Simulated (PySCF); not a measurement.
C7H6FN: results and run times by method

C7H6FN (SMILES C=CC(=CC#N)C(=C)F) has 15 atoms, and is taken here as neutral and with spin multiplicity 1. An NMR calculation at the PBE0/ANO-RCC-VDZP level (156 basis functions) took 40 s in PySCF, on 1 thread of an Arm Neoverse V2. Every run below took under a minute.

Neighbour distances: C–F 1.36 Å, C–N 1.15 Å, C–C 1.33 to 1.46 Å, C–H 1.07 to 1.08 Å. NMR calculations, run with PySCF 2.14.0 (with in-house routines). Settings: density fitting. Hardware for each run: 1 thread of an Arm Neoverse V2.

Method  Basis                         Mean C shielding (ppm)  Mean H shielding (ppm)  HOMO–LUMO gap (eV)  Wall time  Notes
LDA     def2-SVP (156 functions)      64.4                    25.20                   3.01                8.9 s      continuum solvent, water
PBE0    ANO-RCC-VDZP (156 functions)  61.6                    25.61                   4.83                40 s       also field gradients and a triplet excitation

No cost ratio is given, since the runs differ in settings.

Each time is the wall time of a single run on a shared host, where other jobs can slow it. Results belong to these settings; their convergence is not shown here.
